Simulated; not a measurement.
# How long does r²SCAN take for PSO2?

PSO2 (SMILES O1P2O[S]12) has 4 atoms, and is taken here as neutral and with spin multiplicity 2. A run at the r²SCAN-D4/def2-SVP level (64 basis functions) needed 1.2 s, on 1 thread of an Intel Xeon 6975P-C (Granite Rapids).

Neighbour distances: P–S 2.51 Å, S–O 1.66 Å, P–O 1.72 Å. Single points, computed with an electronic-structure code. Settings: unrestricted. Each one ran with 1 thread of an Intel Xeon 6975P-C (Granite Rapids).
- r²SCAN-D4 (def2-SVP, 64 functions; no search from other starts): 1.2 s; energy −889.42054 hartree
- HF (STO-3G, 28 functions): 0.20 s; energy −877.71231 hartree

No ratio is drawn from the two times, since the runs differ in settings.

The r²SCAN-D4/def2-SVP run was launched with `dft run input.yaml --threads 1 --pin off --max-ram 2610MiB --events-out events.jsonl --progress --plain --runs-dir runs`.

Each time is the wall time of a single run on a host shared with other jobs, which makes it rough. The program was a development build of December 2026, and later builds may differ in speed. Unless noted, its times include a search for a lower state from other starts. The results hold for the settings shown, and need not be converged.
